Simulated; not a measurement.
The cost of calculations on BSiH3S

BSiH3S has 6 atoms, and is taken here with a charge of +1 and with spin multiplicity 2. A run at the CCSD(T)/def2-TZVPP level (157 basis functions) needed 54 s, on 2 threads of an Arm Neoverse V1. Every run below took under a minute.

Neighbour distances include: Si–S 2.17 Å, B–S 1.76 Å, B–Si 1.93 Å, Si–H 1.48 Å. Single points, run with an electronic-structure code. Settings: unrestricted. Hardware for each run: 2 threads of an Arm Neoverse V1.

Method     Basis                       Energy (hartree)  Correlation energy (hartree)  Wall time  Notes
PBE-D4     def2-TZVPP (157 functions)  −713.66447        –                             3.8 s
r²SCAN-D4  def2-TZVPP (157 functions)  −713.95463        –                             9.0 s
B3LYP-D4   def2-TZVPP (157 functions)  −714.07124        –                             5.5 s
PBE0-D4    def2-TZVPP (157 functions)  −713.72829        –                             4.9 s
ωB97M-V    def2-TZVPP (157 functions)  −713.95883        –                             19 s
B2PLYP     def2-TZVPP (157 functions)  −713.74728        –                             7.0 s      11 frozen orbitals
MP2        def2-QZVPP (287 functions)  −713.01733        −0.38746                      39 s       11 frozen orbitals
CCSD(T)    def2-TZVPP (157 functions)  −713.02916        −0.42036                      54 s       11 frozen orbitals

No ratio to PBE-D4/def2-TZVPP is drawn for the higher levels, because of different settings or searches for a lower state.

The CCSD(T)/def2-TZVPP run was launched with:
    dft run in.yaml --threads 2 --pin off --events-out ev --progress --plain --max-ram 4352MiB

Times are wall-clock times, each measured once on a host shared with other jobs, which makes it rough. The program was a development build of December 2026, and later builds may differ in speed. Unless noted, its times include a search for a lower state from other starts. The results hold for the settings shown, and need not be converged.
